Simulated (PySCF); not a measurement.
What ωB97X and M06-2X cost for C3H4F3

C3H4F3 (SMILES FC[C](F)CF) has 10 atoms, and is taken here as neutral and with spin multiplicity 2. A run at the M06-2X/def2-TZVP level (210 basis functions) took 64 s in PySCF, on 1 thread of an Arm Neoverse N1. Every run below took under five minutes.

Neighbour distances: C–F 1.34 to 1.39 Å, C–C 1.47 to 1.49 Å, C–H 1.10 to 1.11 Å. Single points, run with PySCF 2.14.0 (with in-house routines). Settings: unrestricted; density fitting. Each one ran with 1 thread of an Arm Neoverse N1.

Method        Basis                      Energy (hartree)  Dipole (D)  Wall time
M06-2X        def2-TZVP (210 functions)  −416.19629        1.13        64 s
ωB97X-D3(BJ)  6-31G (62 functions)       −416.13806        1.28        6.4 s

No ratio is drawn from the two times, since the runs differ in settings.

Each time is the wall time of a single run on a host shared with other jobs, which makes it rough. The results hold for the settings shown, and need not be converged.
